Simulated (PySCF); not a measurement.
C4H8GaNO2 at 2 levels of theory: results, times and hardware

C4H8GaNO2 (SMILES COC(=O)CC#[N+][GaH3-]) has 16 atoms, and is taken here as neutral and with spin multiplicity 1. An NMR calculation at the PBE0/pcSseg-1 level (200 basis functions) took 61 s in PySCF, on 1 thread of an Arm Neoverse N1. Every run below took under five minutes.

Neighbour distances include: Ga–N 2.14 Å, C–O 1.20 to 1.42 Å, C–N 1.15 Å, C–C 1.45 to 1.53 Å. NMR calculations, run with PySCF 2.14.0 (with in-house routines). Settings: pcSseg-1 (200 functions); density fitting. Each one ran with 1 thread of an Arm Neoverse N1.

Method    Mean C shielding (ppm)  Mean H shielding (ppm)  HOMO–LUMO gap (eV)  Wall time  Notes
PBE0      93.0                    27.39                   6.49                61 s       also field gradients
mPW1PW91  92.1                    27.45                   6.48                55 s

No ratio is drawn from the two times, since the runs differ in settings.

Times are wall-clock times, each measured once on a host shared with other jobs, which makes it rough. Results belong to these settings; their convergence is not shown here.
